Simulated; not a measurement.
# What PBE and PBE0 cost for Cs2Br2

Cs2Br2 has 4 atoms, and is taken here as neutral and with spin multiplicity 1. A run at the PBE0-D4/def2-TZVP level (154 basis functions) needed 3.8 s, on 4 threads of an Arm Neoverse V2, building on an earlier run. Every run below took under ten seconds.

Neighbour distances: Cs–Br 3.55 Å, Br–Br 2.97 Å. Single points, run with an electronic-structure code. Settings: def2-TZVP (154 functions); no search from other starts; core potential; started from an earlier run. Hardware for each run: 4 threads of an Arm Neoverse V2.
- PBE-D4: 2.6 s; energy −5188.02949 hartree, HOMO–LUMO gap 1.08 eV
- r²SCAN-D4: 5.5 s; energy −5188.78688 hartree, HOMO–LUMO gap 1.86 eV
- PBE0-D4: 3.8 s; energy −5188.19806 hartree, HOMO–LUMO gap 2.53 eV

No ratio to PBE-D4 is drawn for r²SCAN-D4 or PBE0-D4, because of a start from an earlier run.

The PBE0-D4 run was launched with `dft run in.yaml --threads 4 --pin off --events-out ev --progress --plain --max-ram 3916MiB`.

Times are wall-clock times, each measured once on a shared host, where other jobs can slow it. The program was a development build of December 2026, and later builds may differ in speed. Results belong to these settings; their convergence is not shown here.
